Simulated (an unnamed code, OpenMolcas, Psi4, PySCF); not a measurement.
# Timings for SiNH4: PBE, CCSD(T) and more

SiNH4 (SMILES [NH][SiH3]) has 6 atoms, and is taken here as neutral and with spin multiplicity 2. A run at the CCSD(T)/def2-TZVP level (92 basis functions) finished in 36 s in the unnamed code, on 1 thread of an Arm Neoverse V2.

Neighbour distances: Si–N 1.75 Å, Si–H 1.48 to 1.49 Å, N–H 1.02 Å. Single points, run with the unnamed code. Settings: unrestricted.

| Method | Basis | Energy (hartree) | Correlation energy (hartree) | Wall time | Hardware | Notes |
| --- | --- | --- | --- | --- | --- | --- |
| PBE | def2-TZVP (92 functions) | −346.38956 | – | 6.3 s | 1 thread, Arm Neoverse V2 |  |
| revPBE | def2-TZVP (92 functions) | −346.53887 | – | 6.6 s | 1 thread, Arm Neoverse V2 |  |
| r²SCAN | def2-TZVP (92 functions) | −346.55871 | – | 12 s | 1 thread, Arm Neoverse V2 |  |
| HF | def2-TZVP (92 functions) | −345.71000 | – | 3.6 s | 1 thread, Arm Neoverse V2 |  |
| B3LYP | def2-TZVP (92 functions) | −346.64521 | – | 8.1 s | 1 thread, Arm Neoverse V2 |  |
| PBE0 | def2-TZVP (92 functions) | −346.42550 | – | 8.7 s | 1 thread, Arm Neoverse V2 |  |
| ωB97M-V | def2-TZVP (92 functions) | −346.56125 | – | 60 s | 1 thread, Arm Neoverse V2 |  |
| B2PLYP | def2-TZVP (92 functions) | −346.44495 | – | 9.9 s | 1 thread, Arm Neoverse V2 | 6 frozen orbitals |
| MP2 | def2-TZVP (92 functions) | −345.99865 | −0.28865 | 3.3 s | 1 thread, Arm Neoverse V2 | 6 frozen orbitals |
| RPA@PBE0 | def2-TZVP (92 functions) | −346.18542 | −0.49249 | 12 s | 1 thread, Arm Neoverse V2 | 6 frozen orbitals |
| CCSD(T) | def2-TZVP (92 functions) | −346.04757 | −0.33757 | 36 s | 1 thread, Arm Neoverse V2 | 6 frozen orbitals |
| CCSDT | STO-3G (18 functions) | −341.72684 | −0.10078 | 0.83 s | 1 thread, Arm Neoverse V1 | 6 frozen orbitals |
| CCSDT(Q) | STO-3G (18 functions) | −341.72687 | −0.10080 | 1.1 s | 1 thread, Arm Neoverse V1 | 6 frozen orbitals |
| CCSDTQ | STO-3G (18 functions) | −341.72688 | −0.10082 | 34 s | 1 thread, Arm Neoverse V1 | 6 frozen orbitals |
| full CI | STO-3G (18 functions) | −341.72687 | – | 5.7 s | 1 thread, Arm Neoverse V1 | 6 frozen orbitals |

No ratio to PBE/def2-TZVP is drawn for the higher levels, because of different hardware or settings or searches for a lower state. MP2/def2-TZVP gives 86 % of the correlation energy of CCSD(T)/def2-TZVP.

The geometry is the same as above. Single points, computed with Psi4 1.11. Settings: def2-TZVP (92 functions); unrestricted.

| Method | Energy (hartree) | Correlation energy (hartree) | Dipole (D) | Hardware | Notes |
| --- | --- | --- | --- | --- | --- |
| PBE | −346.38956 | – | 1.42 | 1 thread, Intel Xeon Platinum 8175M (Skylake) | also forces |
| r²SCAN | −346.55869 | – | 1.41 | 1 thread, AMD EPYC 7R43 (Zen 3) | also forces |
| HF | −345.71000 | – | 1.45 | 1 thread, AMD EPYC 7R43 (Zen 3) | also forces |
| PBE0 | −346.42550 | – | 1.41 | 1 thread, AMD EPYC 7R43 (Zen 3) |  |
| DSD-PBEP86 | −346.22926 | – | – | 1 thread, Intel Xeon Platinum 8175M (Skylake) | 6 frozen orbitals; density fitting for correlation |
| MP2 | −345.99865 | −0.28865 | – | 1 thread, AMD EPYC 7R43 (Zen 3) | 6 frozen orbitals |
| MP3 | −346.03128 | −0.32128 | – | 1 thread, Intel Xeon Platinum 8175M (Skylake) | 6 frozen orbitals |
| CCSD | −346.03757 | −0.32757 | – | 1 thread, AMD EPYC 7R43 (Zen 3) | 6 frozen orbitals |

MP2 gives 88 % of the correlation energy of CCSD.

The geometry is the same as above. Single points, computed with PySCF 2.14.0. Settings: STO-3G (18 functions); unrestricted. Each one ran with 1 thread of an Arm Neoverse V1.

| Method | Energy (hartree) | Correlation energy (hartree) | Dipole (D) | Notes |
| --- | --- | --- | --- | --- |
| PBE | −342.24322 | – | 1.49 |  |
| r²SCAN | −342.43860 | – | 1.50 |  |
| HF | −341.62607 | – | 1.58 |  |
| B3LYP | −342.49022 | – | 1.51 |  |
| B2PLYP | −342.24934 | – | – | 6 frozen orbitals |
| MP2 | −341.69460 | −0.06853 | – | 6 frozen orbitals |
| CISD | −341.72099 | −0.09492 | – | 6 frozen orbitals |
| CCSD(T) | −341.72649 | −0.10043 | – | 6 frozen orbitals |
| CCSDT | −341.72684 | −0.10078 | – | 6 frozen orbitals |

CCSDT lies 0.35 millihartree below CCSD(T).

The geometry is the same as above. Single points, run with OpenMolcas 26.06. Settings: def2-TZVP (92 functions). Each one ran with 1 thread of an Intel Xeon 6975P-C (Granite Rapids).

| Method | Energy (hartree) | Dipole (D) | Notes |
| --- | --- | --- | --- |
| PBE | −346.38956 | 1.42 | unrestricted; also forces |
| r²SCAN | −346.55872 | 1.41 | unrestricted |
| HF | −345.71000 | 1.45 | unrestricted; also forces |
| B3LYP | −346.64521 | 1.43 | unrestricted; also forces |
| CCSD(T) | −346.04754 | – | 6 frozen orbitals; restricted open-shell |

The CCSD(T)/def2-TZVP (unnamed code) run was launched with `dft run in.yaml --threads 1 --pin off --max-ram 3480MiB --events-out events.jsonl --progress --plain --runs-dir runs`.

Each time is the wall time of a single run on a host shared with other jobs, which makes it rough. The unnamed code was a development build of December 2026, and later builds may differ in speed. Unless noted, its times include a search for a lower state from other starts. The results hold for the settings shown, and need not be converged.
